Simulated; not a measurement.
# CH4FGeIn: results and run times by method

CH4FGeIn (SMILES [F][GeH]1[CH2][InH]1) has 8 atoms, and is taken here as neutral and with spin multiplicity 1. A run at the CCSD(T)/def2-TZVPP level (216 basis functions) finished in 2.0 min, on 4 threads of an Intel Xeon Platinum 8259CL (Cascade Lake). Every run below took under five minutes.

Neighbour distances include: In–Ge 2.54 Å, In–C 2.23 Å, Ge–F 1.75 Å, Ge–C 1.96 Å. Single points, run with an electronic-structure code. Settings: core potential. Each one ran with 4 threads of an Intel Xeon Platinum 8259CL (Cascade Lake).

| Method | Basis | Energy (hartree) | Correlation energy (hartree) | HOMO–LUMO gap (eV) | Dipole (D) | Wall time | Notes |
| --- | --- | --- | --- | --- | --- | --- | --- |
| LDA | def2-TZVPP (216 functions) | −2403.03876 | – | 2.00 | – | 1.8 s |  |
| BLYP-D4 | def2-TZVPP (216 functions) | −2407.52283 | – | 2.03 | – | 2.5 s |  |
| B97M-V | def2-TZVPP (216 functions) | −2407.10967 | – | 2.29 | – | 8.0 s |  |
| r²SCAN-D4 | def2-TZVPP (216 functions) | −2407.52714 | – | 2.49 | 3.16 | 5.5 s | also forces |
| BHLYP-D4 | def2-TZVPP (216 functions) | −2407.36807 | – | 5.23 | – | 3.7 s |  |
| HSE06-D4 | def2-TZVPP (216 functions) | −2407.11849 | – | 2.98 | – | 3.8 s |  |
| PBE0-D4 | def2-TZVPP (216 functions) | −2407.12590 | – | 3.73 | – | 4.2 s |  |
| PBE-QIDH | def2-TZVPP (216 functions) | −2406.56904 | – | – | – | 7.0 s | 15 frozen orbitals |
| MP2 | def2-QZVPP (405 functions) | −2405.73635 | −1.45133 | – | – | 20 s | 15 frozen orbitals |
| RPA@PBE | def2-TZVPP (216 functions) | −2405.62401 | −1.46669 | – | – | 5.5 s | 15 frozen orbitals |
| CCSD(T) | def2-TZVPP (216 functions) | −2405.24422 | −1.00910 | – | – | 2.0 min | 15 frozen orbitals |

With matching settings and hardware, PBE-QIDH/def2-TZVPP took about 4.0 times as long as LDA/def2-TZVPP, RPA@PBE/def2-TZVPP about 3.1 times and CCSD(T)/def2-TZVPP about 67 times. No ratio to LDA/def2-TZVPP is drawn for r²SCAN-D4/def2-TZVPP or MP2/def2-QZVPP, since the runs differ in settings.

The CCSD(T)/def2-TZVPP run was launched with `dft run in.yaml --threads 4 --pin off --events-out ev --progress --plain --max-ram 10444MiB`.

Times are wall-clock times, each measured once on a host shared with other jobs, which makes it rough. The program was a development build of December 2026, and later builds may differ in speed. Unless noted, its times include a search for a lower state from other starts. The results hold for the settings shown, and need not be converged.
